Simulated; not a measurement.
The cost of calculations on C2H7AlCl3P

C2H7AlCl3P has 14 atoms, and is taken here with a charge of −1 and with spin multiplicity 2. A run at the PBE0-D4/def2-TZVPD level (361 basis functions) took 39 s, on 4 threads of an Intel Xeon at 2.7 GHz.

Neighbour distances include: Al–Cl 2.13 to 2.15 Å, Al–P 2.42 Å, C–P 1.83 Å, P–H 1.43 Å. Single points, run with an electronic-structure code. Settings: def2-TZVPD (361 functions); unrestricted; no search from other starts. Each one ran with 4 threads of an Intel Xeon at 2.7 GHz.

Method   Energy (hartree)  Wall time  Notes
PBE-D4   −2044.18652       16 s       started from an earlier run
PBE0-D4  −2044.36270       39 s

No cost ratio is given, since the runs differ in settings. The highest filled level lies above zero in at least one run, where the extra charge is then held only by the finite basis.

The PBE0-D4 run was launched with:
    dft run in.yaml --threads 4 --pin off --events-out ev --progress --plain --max-ram 4787MiB

Times are wall-clock times, each measured once on a shared host, where other jobs can slow it. The program was a development build of December 2026, and later builds may differ in speed. The results hold for the settings shown, and need not be converged.
